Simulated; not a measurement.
# Timings for CHBr3: HF and r²SCAN

CHBr3 (SMILES Br.Br[C]Br) has 5 atoms, and is taken here as neutral and with spin multiplicity 1. A run at the r²SCAN-D4/def2-SVP level (115 basis functions) needed 1.4 s, on 2 threads of an Intel Xeon Platinum 8488C (Sapphire Rapids).

Neighbour distances: C–Br 1.85 to 1.86 Å, Br–H 1.40 Å. No bond of normal length joins CBr2 and HBr, which come within 2.77 Å. Single points, computed with an electronic-structure code. Hardware for each run: 2 threads of an Intel Xeon Platinum 8488C (Sapphire Rapids).

| Method | Basis | Energy (hartree) | Wall time | Notes |
| --- | --- | --- | --- | --- |
| r²SCAN-D4 | def2-SVP (115 functions) | −7760.04162 | 1.4 s | no search from other starts |
| HF | STO-3G (60 functions) | −7671.83500 | 0.36 s |  |

No cost ratio is given, since the runs differ in settings.

The r²SCAN-D4/def2-SVP run was launched with `dft run input.yaml --threads 2 --pin off --max-ram 4350MiB --events-out events.jsonl --progress --plain --runs-dir runs`.

Each time is the wall time of a single run on a host shared with other jobs, which makes it rough. The times of the program are those of a development build of December 2026. Unless noted, its times include a search for a lower state from other starts. Results belong to these settings; their convergence is not shown here.
